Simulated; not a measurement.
# CH6BClOSi: results and run times by method

CH6BClOSi has 11 atoms, and is taken here as neutral and with spin multiplicity 1. A run at the CCSD(T)/def2-TZVPP level (261 basis functions) finished in 2.2 min, on 4 threads of an Arm Neoverse V2. Every run below took under five minutes.

Neighbour distances include: C–Cl 2.16 Å, B–Cl 1.99 Å, Si–C 1.90 Å, C–O 1.32 Å. Single points, computed with an electronic-structure code. Each run used 4 threads of an Arm Neoverse V2.

| Method | Basis | Energy (hartree) | Correlation energy (hartree) | HOMO–LUMO gap (eV) | Dipole (D) | Wall time | Notes |
| --- | --- | --- | --- | --- | --- | --- | --- |
| LDA | def2-TZVPP (261 functions) | −887.67341 | – | 3.93 | – | 1.2 s |  |
| BLYP-D4 | def2-TZVPP (261 functions) | −891.49847 | – | 4.12 | – | 1.9 s |  |
| B97M-V | def2-TZVPP (261 functions) | −891.32672 | – | 4.68 | – | 8.5 s |  |
| r²SCAN-D4 | def2-TZVPP (261 functions) | −891.40101 | – | 4.60 | 3.69 | 4.5 s | also forces |
| HF | aug-pcseg-2 (376 functions) | −889.37814 | – | – | 4.17 | 7.0 s | no search from other starts; also forces |
| HSE06-D4 | def2-TZVPP (261 functions) | −891.07802 | – | 5.66 | – | 3.1 s |  |
| LC-ωPBE | def2-TZVPP (261 functions) | −891.22187 | – | 11.51 | – | 2.4 s |  |
| PBE0-D4 | def2-TZVPP (261 functions) | −891.10055 | – | 6.44 | – | 2.8 s |  |
| B2PLYP | def2-TZVPP (261 functions) | −891.16590 | – | – | – | 4.9 s | 13 frozen orbitals |
| MP2 | def2-QZVPP (491 functions) | −890.31090 | −0.89875 | – | – | 20 s | 13 frozen orbitals |
| RPA@PBE | def2-TZVPP (261 functions) | −890.73212 | −1.41894 | – | – | 4.5 s | 13 frozen orbitals |
| CCSD(T) | def2-TZVPP (261 functions) | −890.30971 | −0.92585 | – | – | 2.2 min | 13 frozen orbitals |

With matching settings and hardware, B2PLYP/def2-TZVPP took about 4.1 times as long as LDA/def2-TZVPP, RPA@PBE/def2-TZVPP about 3.8 times and CCSD(T)/def2-TZVPP about 110 times. No ratio to LDA/def2-TZVPP is drawn for r²SCAN-D4/def2-TZVPP or MP2/def2-QZVPP, since the runs differ in settings.

The CCSD(T)/def2-TZVPP run was launched with `dft run in.yaml --threads 4 --pin off --events-out ev --progress --plain --max-ram 10444MiB`.

Times are wall-clock times, each measured once on a shared host, where other jobs can slow it. The times of the program are those of a development build of December 2026. Unless noted, its times include a search for a lower state from other starts. Results belong to these settings; their convergence is not shown here.
